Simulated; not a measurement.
# ZrPb2O4: results and run times by method

The system is a crystal of composition ZrPb2O4. A run at the r²SCAN level (14 atoms, 4×4×8 k mesh) finished in 83 s, on 1 thread of an Intel Xeon Platinum 8488C (Sapphire Rapids). Every run below took under five minutes.

Cell: 14 atoms, space group Pbam, edges of 7.058, 10.123 and 3.357 Å, angles of 90°, 17.13 Å³ per atom. Single points, run with an electronic-structure code. Settings: a 4×4×8 k mesh; no spin polarisation. Each one ran with 1 thread of an Intel Xeon Platinum 8488C (Sapphire Rapids).

| Method | Basis | Gap (eV) | Pressure (GPa) | Largest force (eV/Å) | Wall time | Notes |
| --- | --- | --- | --- | --- | --- | --- |
| PBE | PAW, 420 eV | 1.62 | – | – | 2.0 min | started from an earlier run; also bands on a path |
| r²SCAN | PAW, 500 eV | 1.93 | −3.1 | 0.275 | 83 s | also forces and stress |

No ratio is drawn from the two times, since the runs differ in settings.

The r²SCAN run was launched with `dft run input.yaml --threads 1 --pin off --max-ram 2560MiB --backend cpu --events-out ev --progress --plain --runs-dir out`.

Each time is the wall time of a single run on a shared host, where other jobs can slow it. The program was a development build of December 2026, and later builds may differ in speed. Gaps are read on the k mesh, which can miss the band edges. The results hold for the settings shown, and need not be converged.
